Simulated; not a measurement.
The cost of calculations on Li5F5

Li5F5 has 10 atoms, and is taken here with a charge of +1 and with spin multiplicity 2. A run at the CCSD(T)/def2-SVP level (115 basis functions) finished in 2.3 min, on 4 threads of an Arm Neoverse V2, building on an earlier run. Every run below took under five minutes.

Neighbour distances: Li–F 1.72 Å. Single points, run with an electronic-structure code. Settings: unrestricted; no search from other starts. Each one ran with 4 threads of an Arm Neoverse V2.

Method     Basis                      Energy (hartree)  Correlation energy (hartree)  Wall time  Notes
PBE-D4     def2-TZVP (225 functions)  −536.72386        –                             10 s       started from an earlier run; also forces
B97M-V     def2-TZVP (225 functions)  −537.23012        –                             44 s       started from an earlier run
r²SCAN-D4  def2-TZVP (225 functions)  −537.06801        –                             20 s       started from an earlier run
HF         STO-3G (50 functions)      −527.29179        –                             0.60 s
PBE0-D4    def2-TZVP (225 functions)  −536.69414        –                             18 s       started from an earlier run
ωB97X-V    def2-TZVP (225 functions)  −537.03736        –                             60 s       started from an earlier run
B2PLYP     def2-TZVP (225 functions)  −536.97708        –                             17 s       5 frozen orbitals; started from an earlier run
MP2        def2-TZVP (225 functions)  −536.31830        −1.44223                      6.5 s      5 frozen orbitals; started from an earlier run
CCSD(T)    def2-SVP (115 functions)   −535.24450        −0.99782                      2.3 min    5 frozen orbitals; started from an earlier run

No ratio to PBE-D4/def2-TZVP is drawn for the higher levels, since the runs differ in settings. The T1 diagnostic reaches 0.047, so coupled cluster is less dependable here than usual.

The CCSD(T)/def2-SVP run was launched with:
    dft run in.yaml --threads 4 --pin off --events-out ev --progress --plain --max-ram 4787MiB

Each time is the wall time of a single run on a host shared with other jobs, which makes it rough. The program was a development build of December 2026, and later builds may differ in speed. The results hold for the settings shown, and need not be converged.
